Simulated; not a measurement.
# The cost of calculations on C2H7BOS

C2H7BOS (SMILES CSB(C)O) has 12 atoms, and is taken here as neutral and with spin multiplicity 1. A run at the CCSD(T)/def2-TZVPP level (264 basis functions) took 3.4 min, on 4 threads of an Arm Neoverse V1.

Neighbour distances include: C–S 1.81 Å, B–S 1.82 Å, B–O 1.36 Å, B–C 1.57 Å. Single points, run with an electronic-structure code. Hardware for each run: 4 threads of an Arm Neoverse V1.

| Method | Basis | Energy (hartree) | Correlation energy (hartree) | HOMO–LUMO gap (eV) | Dipole (D) | Wall time | Notes |
| --- | --- | --- | --- | --- | --- | --- | --- |
| PBE-D4 | def2-TZVPP (264 functions) | −578.47033 | – | 5.42 | 1.16 | 2.9 s | also forces |
| r²SCAN-D4 | def2-TZVPP (264 functions) | −578.74218 | – | 6.03 | 1.22 | 5.5 s | also forces |
| PBE0-D4 | def2-TZVPP (264 functions) | −578.52409 | – | 7.58 | – | 3.4 s |  |
| ωB97M-V | def2-TZVPP (264 functions) | −578.76455 | – | 11.42 | 1.18 | 13 s | also forces |
| ωB97X-V | def2-TZVPP (264 functions) | −578.75659 | – | 11.95 | – | 8.5 s |  |
| B2PLYP | def2-TZVPP (264 functions) | −578.59122 | – | – | – | 6.5 s | 9 frozen orbitals |
| MP2 | def2-QZVPP (508 functions) | −578.02309 | −0.93488 | – | – | 34 s | 9 frozen orbitals |
| CCSD(T) | def2-TZVPP (264 functions) | −578.02424 | −0.95572 | – | – | 3.4 min | 9 frozen orbitals |

With matching settings and hardware, r²SCAN-D4/def2-TZVPP took about 1.9 times as long as PBE-D4/def2-TZVPP, and ωB97M-V/def2-TZVPP about 4.3 times. No ratio to PBE-D4/def2-TZVPP is drawn for the other higher levels, since the runs differ in settings.

Neighbour distances include: C–S 1.81 Å, B–S 1.82 Å, B–O 1.36 Å, B–C 1.57 Å. Single point, run with an electronic-structure code. Settings: 6-31++G** (141 functions); low accuracy setting. RPA@HF (9 frozen orbitals) took 12 s on 1 thread of an Intel Xeon at 2.5 GHz (Skylake/Cascade Lake). Result: energy −577.79048 hartree, correlation energy −0.81136 hartree.

The CCSD(T)/def2-TZVPP run was launched with `dft run in.yaml --threads 4 --pin off --events-out ev --progress --plain --max-ram 10444MiB`.

Each time is the wall time of a single run on a shared host, where other jobs can slow it. The program was a development build of December 2026, and later builds may differ in speed. Unless noted, its times include a search for a lower state from other starts. The results hold for the settings shown, and need not be converged.
